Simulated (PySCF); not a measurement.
The cost of calculations on C2H6BiF3

C2H6BiF3 has 12 atoms, and is taken here as neutral and with spin multiplicity 1. A run at the ωB97X level (126 basis functions) took 16 s in PySCF, on 2 threads of an AMD EPYC 7R43 (Zen 3), building on an earlier run. Every run below took under a minute.

Neighbour distances: Bi–F 2.09 Å, C–Bi 2.26 Å, C–H 1.10 Å. Single points with forces, computed with PySCF 2.14.0. Settings: Bi def2-SVP with ECP60, C def2-SVP, H def2-SVP, F def2-SVP (126 functions); density fitting; started from an earlier run. Each one ran with 2 threads of an AMD EPYC 7R43 (Zen 3).

Method  Energy (hartree)  HOMO–LUMO gap (eV)  Wall time
M06-L   −593.75439        3.94                17 s
r²SCAN  −593.58734        3.96                18 s
HF      −590.72738        12.73               4.9 s
ωB97X   −593.60479        9.95                16 s

No ratio to M06-L is drawn for ωB97X, because of a start from an earlier run.

The ωB97X run was launched with:
    OMP_NUM_THREADS=2 python run.py

Each time is the wall time of a single run on a shared host, where other jobs can slow it. The results hold for the settings shown, and need not be converged.
